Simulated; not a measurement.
# How long does RPA@PBE take for C8H21NSn?

C8H21NSn has 31 atoms, and is taken here as neutral and with spin multiplicity 1. A run at the RPA@PBE/def2-SVP level (257 basis functions) needed 29 s, on 4 threads of an Intel Xeon at 2.5 GHz, building on an earlier run. Every run below took under a minute.

Neighbour distances include: Sn–N 2.07 Å, Sn–C 2.17 to 2.18 Å, C–N 1.44 Å, C–C 1.53 Å. Single points, run with an electronic-structure code. Settings: no search from other starts. Each one ran with 4 threads of an Intel Xeon at 2.5 GHz.

| Method | Basis | Energy (hartree) | Correlation energy (hartree) | HOMO–LUMO gap (eV) | Wall time | Notes |
| --- | --- | --- | --- | --- | --- | --- |
| PBE-D4 | def2-SVP (257 functions) | −585.73800 | – | 4.08 | 9.5 s | core potential; started from an earlier run |
| r²SCAN-D4 | def2-TZVP (455 functions) | −586.51679 | – | 4.48 | 29 s | core potential; started from an earlier run |
| HF | STO-3G (93 functions) | −6328.59302 | – | 16.74 | 2.8 s |  |
| PBE0-D4 | def2-SVP (257 functions) | −585.82307 | – | 6.30 | 14 s | core potential; started from an earlier run |
| MP2 | def2-SVP (257 functions) | −584.11932 | −1.45786 | – | 18 s | 13 frozen orbitals; core potential; started from an earlier run |
| RPA@PBE | def2-SVP (257 functions) | −585.02283 | −2.44504 | – | 29 s | 13 frozen orbitals; core potential; started from an earlier run |

No ratio to PBE-D4/def2-SVP is drawn for the higher levels, because of different settings or a start from an earlier run.

The RPA@PBE/def2-SVP run was launched with `dft run in.yaml --threads 4 --pin off --events-out ev --progress --plain --max-ram 6963MiB`.

Each time is the wall time of a single run on a shared host, where other jobs can slow it. The times of the program are those of a development build of December 2026. The results hold for the settings shown, and need not be converged.
